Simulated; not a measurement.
# What r²SCAN and CCSD(T) cost for AlAsH3F3

AlAsH3F3 has 8 atoms, and is taken here as neutral and with spin multiplicity 1. A run at the CCSD(T)/def2-SVP level (107 basis functions) took 14 s, on 2 threads of an Arm Neoverse V1. Every run below took under a minute.

Neighbour distances: As–F 1.86 Å, Al–F 1.67 to 1.91 Å, As–H 1.53 Å, Al–H 1.59 Å. Single points, run with an electronic-structure code. Each one ran with 2 threads of an Arm Neoverse V1.

| Method | Basis | Energy (hartree) | Correlation energy (hartree) | Wall time | Notes |
| --- | --- | --- | --- | --- | --- |
| MP2 | def2-TZVPP (225 functions) | −2777.61491 | −1.11134 | 6.0 s | 17 frozen orbitals |
| CCSD(T) | def2-SVP (107 functions) | −2776.65730 | −0.90522 | 14 s | 17 frozen orbitals |

No ratio is drawn from the two times, since the runs differ in settings.

Another geometry was used too. Neighbour distances: As–F 1.84 Å, Al–F 1.65 to 1.90 Å, As–H 1.50 Å, Al–H 1.52 Å. Single point, run with an electronic-structure code. Settings: def2-SVP (107 functions); no search from other starts. r²SCAN-D4 took 2.3 s on 2 threads of an Arm Neoverse V1. Result: energy −2779.05061 hartree, HOMO–LUMO gap 4.01 eV.

The CCSD(T)/def2-SVP run was launched with `dft run input.yaml --threads 2 --pin off --max-ram 5220MiB --events-out events.jsonl --progress --plain --runs-dir runs`.

Each time is the wall time of a single run on a shared host, where other jobs can slow it. The times of the program are those of a development build of December 2026. Unless noted, its times include a search for a lower state from other starts. The results hold for the settings shown, and need not be converged.
